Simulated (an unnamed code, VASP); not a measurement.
# Timings for CH14O7: r²SCAN

The system is a disordered cell of composition CH14O7. A relaxation of the atoms at the r²SCAN-D3(BJ) level (22 atoms, 1×1×1 k mesh) took 2.8 min in the unnamed code, on 1 thread of an Arm Neoverse V1.

Starting cell: 22 atoms, edges of 6.008 Å, angles of 90°, 9.86 Å³ per atom. Relaxation of the atoms, computed with the unnamed code. Settings: plane waves to 500 eV with PAW; a 1×1×1 k mesh; no spin polarisation. r²SCAN-D3(BJ) took 2.8 min on 1 thread of an Arm Neoverse V1. Result: gap 4.39 eV.

Cell: 22 atoms, edges of 6.008 Å, angles of 90°, 9.86 Å³ per atom. Its atoms' positions may differ from those above. Single point with forces and stress, computed with VASP 6.6.1. Settings: plane waves to 520 eV with PAW (C, H, O); a 1×1×1 k mesh; no spin polarisation; PBE-D3(BJ). Result: pressure 0.4 GPa, largest force 0.354 eV/Å.

The r²SCAN-D3(BJ) run was launched with `dft run input.yaml --threads 1 --pin off --max-ram 3072MiB --backend cpu --events-out ev --progress --plain --runs-dir out`.

Each time is the wall time of a single run on a shared host, where other jobs can slow it. The unnamed code was a development build of December 2026, and later builds may differ in speed. Gaps lie between the cell's highest filled and lowest empty level on the k mesh. The 1×1×1 mesh is coarse, and a denser one would cost more. The results hold for the settings shown, and need not be converged.
